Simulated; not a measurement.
# What PBE and CCSD(T) cost for Ni3

Ni3 has 3 atoms, and is taken here with a charge of +1 and with spin multiplicity 2. A run at the CCSD(T)/def2-SVP level (93 basis functions) finished in 33 s, on 4 threads of an Arm Neoverse V2, building on an earlier run. Every run below took under five minutes.

Neighbour distances: Ni–Ni 2.41 to 2.42 Å. Single points, computed with an electronic-structure code. Settings: unrestricted; no search from other starts. Each run used 4 threads of an Arm Neoverse V2.

| Method | Basis | Energy (hartree) | Correlation energy (hartree) | Wall time | Notes |
| --- | --- | --- | --- | --- | --- |
| PBE-D4 | def2-TZVP (135 functions) | −4524.05926 | – | 29 s | started from an earlier run |
| r²SCAN-D4 | def2-TZVP (135 functions) | −4524.69149 | – | 45 s | started from an earlier run |
| HF | 6-31G (81 functions) | −4519.33849 | – | 17 s |  |
| PBE0-D4 | def2-TZVP (135 functions) | −4524.02568 | – | 58 s | started from an earlier run |
| r²SCAN0-D4 | def2-TZVP (135 functions) | −4524.53659 | – | 1.7 min | started from an earlier run |
| r²SCANh-D4 | def2-TZVP (135 functions) | −4524.62672 | – | 72 s | started from an earlier run |
| MP2 | def2-TZVP (135 functions) | −4522.11894 | −1.87816 | 24 s | 15 frozen orbitals; started from an earlier run |
| RPA@PBE | def2-TZVP (135 functions) | −4522.45848 | −2.62159 | 39 s | 15 frozen orbitals; started from an earlier run |
| CCSD(T) | def2-SVP (93 functions) | −4520.68256 | −1.09047 | 33 s | 15 frozen orbitals; started from an earlier run |

No ratio to PBE-D4/def2-TZVP is drawn for the higher levels, because of different settings or a start from an earlier run. ⟨S²⟩ of the unrestricted determinant reaches 2.84, against 0.75 for a pure spin state. The T1 diagnostic reaches 0.052, so coupled cluster is less dependable here than usual.

The CCSD(T)/def2-SVP run was launched with `dft run in.yaml --threads 4 --pin off --events-out ev --progress --plain --max-ram 3916MiB`.

Each time is the wall time of a single run on a shared host, where other jobs can slow it. The program was a development build of December 2026, and later builds may differ in speed. The results hold for the settings shown, and need not be converged.
